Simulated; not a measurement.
The cost of calculations on SrAl4Cl4

The system is a periodic cell of composition SrAl4Cl4. A run at the r²SCAN level (9 atoms, 8×8×8 k mesh) took 10 min, on 1 thread of an Intel Xeon 6975P-C (Granite Rapids).

Cell: 9 atoms, edges of 8.953, 8.953 and 4.959 Å, angles of 90.1°, 90.1° and 145.5°, 25.01 Å³ per atom. Single points with forces, stress, bands on a path, DOS, Bader charges, populations and fields on a grid, run with an electronic-structure code. Settings: an 8×8×8 k mesh; no spin polarisation. Each run used 1 thread of an Intel Xeon 6975P-C (Granite Rapids).

Method  Basis        Gap (eV)  Pressure (GPa)  Largest force (eV/Å)  Wall time
PBE     PAW, 420 eV  none      0.0             0.004                 6.1 min
r²SCAN  PAW, 500 eV  none      −1.1            0.119                 10 min

No ratio is drawn from the two times, since the runs differ in settings.

The r²SCAN run was launched with:
    dft run input.yaml --threads 1 --pin off --max-ram 2560MiB --backend cpu --events-out ev --progress --plain --runs-dir out

Times are wall-clock times, each measured once on a host shared with other jobs, which makes it rough. The times of the program are those of a development build of December 2026. Results belong to these settings; their convergence is not shown here.
